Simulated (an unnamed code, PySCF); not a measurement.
C2F: results and run times by method

C2F has 3 atoms, and is taken here with a charge of +1 and with spin multiplicity 3, which need not be its ground state. A run at the CCSDT(Q)/cc-pVTZ level (90 basis functions) took 46 s in the unnamed code, on one NVIDIA H100 GPU and 2 threads of an AMD EPYC 7R13 (Zen 3).

Neighbour distances: C–F 1.29 Å, C–C 1.44 Å. Single points, run with the unnamed code. Settings: unrestricted.

Method    Basis                       Energy (hartree)  Correlation energy (hartree)  Wall time  Hardware                                            Notes
PBE       cc-pVTZ (90 functions)      −175.27674        –                             8.0 s      1 × NVIDIA H100 + 2 threads, AMD EPYC 7R13 (Zen 3)
r²SCAN    cc-pVTZ (90 functions)      −175.37950        –                             11 s       1 × NVIDIA H100 + 2 threads, AMD EPYC 7R13 (Zen 3)  also forces
HF        cc-pVTZ (90 functions)      −174.65560        –                             1.5 s      1 thread, AMD EPYC 7R13 (Zen 3)
B3LYP     cc-pVTZ (90 functions)      −175.45774        –                             8.5 s      1 × NVIDIA H100 + 2 threads, AMD EPYC 7R13 (Zen 3)
r²SCAN0   cc-pVTZ (90 functions)      −175.34908        –                             5.5 s      1 × NVIDIA H100 + 2 threads, AMD EPYC 7R13 (Zen 3)
ωB97M-V   cc-pVTZ (90 functions)      −175.40992        –                             8.5 s      1 × NVIDIA H100 + 2 threads, AMD EPYC 7R13 (Zen 3)  also forces
B2PLYP    cc-pVTZ (90 functions)      −175.33707        –                             6.5 s      1 × NVIDIA H100 + 2 threads, AMD EPYC 7R13 (Zen 3)  3 frozen orbitals
RPA@PBE   cc-pVTZ (90 functions)      −175.37063        −0.78751                      9.0 s      1 × NVIDIA H100 + 2 threads, AMD EPYC 7R13 (Zen 3)  3 frozen orbitals
CCSD(T)   def2-QZVPP (171 functions)  −175.18999        −0.51911                      36 s       4 threads, Arm Neoverse V1                          3 frozen orbitals
CCSDT(Q)  cc-pVTZ (90 functions)      −175.15034        −0.49474                      46 s       1 × NVIDIA H100 + 2 threads, AMD EPYC 7R13 (Zen 3)  3 frozen orbitals

No ratio to PBE/cc-pVTZ is drawn for the higher levels, because of different hardware or settings or searches for a lower state. ⟨S²⟩ of the unrestricted determinant reaches 2.46, against 2.00 for a pure spin state. The T1 diagnostic reaches 0.073, so coupled cluster is less dependable here than usual.

Another geometry was used too. Neighbour distances: C–F 1.20 Å, C–C 1.36 Å. Single points, computed with PySCF 2.14.0 (with in-house routines). Settings: unrestricted. Hardware for each run: 1 thread of an Arm Neoverse V1.

Method       Basis                         Energy (hartree)  Correlation energy (hartree)  Notes
LDA          def2-TZVP (93 functions)      −174.14650        –                             density fitting
TPSS-D3(BJ)  def2-TZVP (93 functions)      −175.52343        –                             density fitting
HF           ma-def2-TZVP (105 functions)  −174.67963        –                             density fitting
PBE0-D3(BJ)  def2-TZVP (93 functions)      −175.30085        –                             density fitting
MP2          ma-def2-TZVP (105 functions)  −175.11556        −0.43585                      3 frozen orbitals
CCSD(T)      ma-def2-TZVP (105 functions)  −175.17090        −0.49119                      3 frozen orbitals

⟨S²⟩ of the unrestricted determinant reaches 2.25, against 2.00 for a pure spin state. MP2/ma-def2-TZVP gives 89 % of the correlation energy of CCSD(T)/ma-def2-TZVP. The T1 diagnostic reaches 0.072, so coupled cluster is less dependable here than usual.

The CCSDT(Q)/cc-pVTZ run was launched with:
    dft run in.yaml --threads 2 --pin off --events-out ev --progress --plain --max-ram 24576MiB --backend cuda --devices 0, --max-vram 18GiB

Each time is the wall time of a single run on a shared host, where other jobs can slow it. Other jobs may have used the GPU too. The times of the unnamed code are those of a development build of December 2026. Unless noted, its times include a search for a lower state from other starts. The results hold for the settings shown, and need not be converged.
